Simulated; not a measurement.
# The cost of calculations on ZnSiH4O2

ZnSiH4O2 has 8 atoms, and is taken here with a charge of +1 and with spin multiplicity 2. A run at the CCSD/def2-SVPD level (136 basis functions) took 6.0 min, on 4 threads of an Arm Neoverse V2. Every run below took under ten minutes.

Neighbour distances: Zn–O 1.75 to 1.76 Å, Si–O 1.62 Å, Si–H 1.49 Å, O–H 0.96 Å. Single point, run with an electronic-structure code. Settings: def2-SVPD (136 functions); restricted open-shell. CCSD (16 frozen orbitals) took 6.0 min on 4 threads of an Arm Neoverse V2. Result: energy −2218.85662 hartree, correlation energy −0.79114 hartree.

The T1 diagnostic reaches 0.056, so coupled cluster is less dependable here than usual.

Another geometry was used too. Neighbour distances: Zn–O 1.76 Å, Si–O 1.64 Å, Si–H 1.49 to 1.50 Å, O–H 0.96 Å. Single point, computed with an electronic-structure code. Settings: def2-TZVPD (210 functions); unrestricted. PBE0 took 42 s on 2 threads of an Arm Neoverse V2. Result: energy −2220.97855 hartree.

The CCSD/def2-SVPD run was launched with `dft run in.yaml --threads 4 --pin off --events-out ev --progress --plain --max-ram 10444MiB`.

Each time is the wall time of a single run on a host shared with other jobs, which makes it rough. The times of the program are those of a development build of December 2026. Unless noted, its times include a search for a lower state from other starts. Results belong to these settings; their convergence is not shown here.
